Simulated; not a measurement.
# What PBEsol and ωB97X-V cost for AlSiN2H5

AlSiN2H5 has 9 atoms, and is taken here with a charge of +1 and with spin multiplicity 2. A run at the ωB97X-V/aug-cc-pVDZ level (145 basis functions) took 53 s, on 2 threads of an Arm Neoverse V1.

Neighbour distances include: Al–Si 2.29 Å, Si–N 1.76 Å, Al–N 1.76 to 1.77 Å, Si–H 1.49 Å. Single points, run with an electronic-structure code. Each run used 2 threads of an Arm Neoverse V1.

| Method | Basis | Energy (hartree) | Wall time | Notes |
| --- | --- | --- | --- | --- |
| PBEsol-D3(BJ)-ATM | aug-pcseg-2 (307 functions) | −642.38479 | 76 s | restricted open-shell |
| ωB97X-V | aug-cc-pVDZ (145 functions) | −644.04076 | 53 s | unrestricted |

No ratio is drawn from the two times, since the runs differ in settings.

The ωB97X-V/aug-cc-pVDZ run was launched with `dft run in.yaml --threads 2 --pin off --events-out ev --progress --plain --max-ram 4352MiB`.

Each time is the wall time of a single run on a host shared with other jobs, which makes it rough. The program was a development build of December 2026, and later builds may differ in speed. Unless noted, its times include a search for a lower state from other starts. Results belong to these settings; their convergence is not shown here.
